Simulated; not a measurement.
# CH3SiZn: results and run times by method

CH3SiZn (SMILES C#[Si][ZnH2-]) has 6 atoms, and is taken here with a charge of −1 and with spin multiplicity 1. A run at the r²SCAN-D4/def2-SVPD level (102 basis functions) needed 6.6 s, on 1 thread of an AMD EPYC (Zen 3).

Neighbour distances: Zn–Si 2.36 Å, Si–C 1.69 Å, Zn–H 1.61 to 1.62 Å, C–H 1.08 Å. Single points, run with an electronic-structure code. Hardware for each run: 1 thread of an AMD EPYC (Zen 3).

| Method | Basis | Energy (hartree) | HOMO–LUMO gap (eV) | Wall time | Notes |
| --- | --- | --- | --- | --- | --- |
| r²SCAN-D4 | def2-SVPD (102 functions) | −2108.28468 | 2.88 | 6.6 s | no search from other starts |
| HF | STO-3G (35 functions) | −2081.63987 | – | 3.9 s |  |

No cost ratio is given, since the runs differ in settings.

The r²SCAN-D4/def2-SVPD run was launched with `dft run input.yaml --threads 1 --pin off --max-ram 2610MiB --events-out events.jsonl --progress --plain --runs-dir runs`.

Each time is the wall time of a single run on a shared host, where other jobs can slow it. The program was a development build of December 2026, and later builds may differ in speed. Unless noted, its times include a search for a lower state from other starts. The results hold for the settings shown, and need not be converged.
